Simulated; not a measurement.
# Timings for B2SiH5S: PBE, CCSD(T) and more

B2SiH5S has 9 atoms, and is taken here with a charge of +1 and with spin multiplicity 1. A run at the CCSD(T)/def2-TZVPP level (216 basis functions) needed 51 s, on 2 threads of an Intel Xeon Platinum 8259CL (Cascade Lake). Every run below took under a minute.

Neighbour distances include: B–S 1.88 Å, B–Si 1.97 to 1.98 Å, B–B 1.61 Å, S–H 1.35 Å. Single points, computed with an electronic-structure code. Settings: def2-TZVPP (216 functions). Each run used 2 threads of an Intel Xeon Platinum 8259CL (Cascade Lake).

| Method | Energy (hartree) | Correlation energy (hartree) | HOMO–LUMO gap (eV) | Wall time | Notes |
| --- | --- | --- | --- | --- | --- |
| PBE-D4 | −739.69770 | – | – | 2.9 s |  |
| r²SCAN-D4 | −740.00438 | – | – | 4.9 s |  |
| B3LYP-D4 | −740.15023 | – | – | 4.0 s |  |
| PBE0-D4 | −739.76576 | – | 5.70 | 4.2 s |  |
| ωB97M-V | −740.01465 | – | – | 11 s |  |
| CCSD(T) | −739.02600 | −0.59025 | – | 51 s | 12 frozen orbitals |

With matching settings and hardware, r²SCAN-D4 took about 1.7 times as long as PBE-D4, ωB97M-V about 3.7 times and CCSD(T) about 18 times.

The CCSD(T) run was launched with `dft run in.yaml --threads 2 --pin off --events-out ev --progress --plain --max-ram 4352MiB`.

Times are wall-clock times, each measured once on a host shared with other jobs, which makes it rough. The program was a development build of December 2026, and later builds may differ in speed. Unless noted, its times include a search for a lower state from other starts. The results hold for the settings shown, and need not be converged.
